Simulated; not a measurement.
# C2H8BGeN at 8 levels of theory: results, times and hardware

C2H8BGeN (SMILES B[CH]([GeH3])C=N) has 13 atoms, and is taken here as neutral and with spin multiplicity 1. A run at the CCSD(T)/def2-TZVPP level (284 basis functions) took 11 s, on one NVIDIA H100 GPU and 2 threads of an AMD EPYC 7R13 (Zen 3). Every run below took under a minute.

Neighbour distances include: Ge–C 2.03 Å, C–N 1.26 Å, C–C 1.48 Å, B–C 1.53 Å. Single points, run with an electronic-structure code. Each run used one NVIDIA H100 GPU and 2 threads of an AMD EPYC 7R13 (Zen 3).

| Method | Basis | Energy (hartree) | Correlation energy (hartree) | HOMO–LUMO gap (eV) | Dipole (D) | Wall time | Notes |
| --- | --- | --- | --- | --- | --- | --- | --- |
| PBE-D4 | def2-TZVPP (284 functions) | −2237.11262 | – | 3.88 | 2.53 | 5.5 s | also forces |
| r²SCAN-D4 | def2-TZVPP (284 functions) | −2237.53832 | – | 4.53 | 2.58 | 7.0 s | also forces |
| B3LYP-D4 | def2-TZVPP (284 functions) | −2237.72003 | – | 5.88 | 2.59 | 9.0 s | also forces |
| PBE0-D4 | def2-TZVPP (284 functions) | −2237.18877 | – | 6.33 | – | 6.5 s |  |
| ωB97X-V | def2-TZVPP (284 functions) | −2237.40893 | – | 10.91 | – | 11 s |  |
| B2PLYP | def2-TZVPP (284 functions) | −2237.12809 | – | – | – | 5.5 s | 13 frozen orbitals |
| MP2 | def2-QZVPP (557 functions) | −2236.16815 | −1.20965 | – | – | 12 s | 13 frozen orbitals |
| CCSD(T) | def2-TZVPP (284 functions) | −2235.89652 | −0.98747 | – | – | 11 s | 13 frozen orbitals |

No ratio to PBE-D4/def2-TZVPP is drawn for the higher levels, because of different settings or a GPU on a shared host.

The CCSD(T)/def2-TZVPP run was launched with `dft run in.yaml --threads 2 --pin off --events-out ev --progress --plain --max-ram 32768MiB --backend cuda --devices 0, --max-vram 18GiB`.

Times are wall-clock times, each measured once on a shared host, where other jobs can slow it. Other jobs may have used the GPU too. The times of the program are those of a development build of December 2026. Unless noted, its times include a search for a lower state from other starts. Results belong to these settings; their convergence is not shown here.
